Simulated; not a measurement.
# Timings for Li3SiBi2: PBE and r²SCAN

The system is a crystal of composition Li3SiBi2. A relaxation of cell and atoms at the r²SCAN level (6 atoms, 5×5×3 k mesh) took 94 s, on 1 thread of an Arm Neoverse V2. Every run below took under five minutes.

Starting cell: 6 atoms, space group P-3m1, edges of 4.551, 4.551 and 7.273 Å, angles of 90°, 90° and 60°, 21.74 Å³ per atom. Relaxation of cell and atoms, run with an electronic-structure code. Settings: plane waves to 500 eV with PAW; a 5×5×3 k mesh; no spin polarisation. r²SCAN took 94 s on 1 thread of an Arm Neoverse V2. Result: relaxed volume 20.42 Å³/atom, no gap.

Another cell: 6 atoms, space group P-3m1, edges of 4.538, 4.538 and 7.282 Å, angles of 90°, 90° and 120°, 21.65 Å³ per atom. Single point with forces, stress, DOS, Bader charges, populations and fields on a grid, computed with an electronic-structure code. Settings: plane waves to 420 eV with PAW; a 9×9×5 k mesh; no spin polarisation; started from an earlier run. PBE took 54 s on 1 thread of an Intel Xeon Platinum 8375C (Ice Lake). Result: no gap, pressure 0.0 GPa, largest force 0.694 eV/Å.

The forces show that the atoms are well away from equilibrium.

The r²SCAN run was launched with `dft run input.yaml --threads 1 --pin off --max-ram 2560MiB --backend cpu --events-out ev --progress --plain --runs-dir out`.

Times are wall-clock times, each measured once on a host shared with other jobs, which makes it rough. The times of the program are those of a development build of December 2026. Results belong to these settings; their convergence is not shown here.
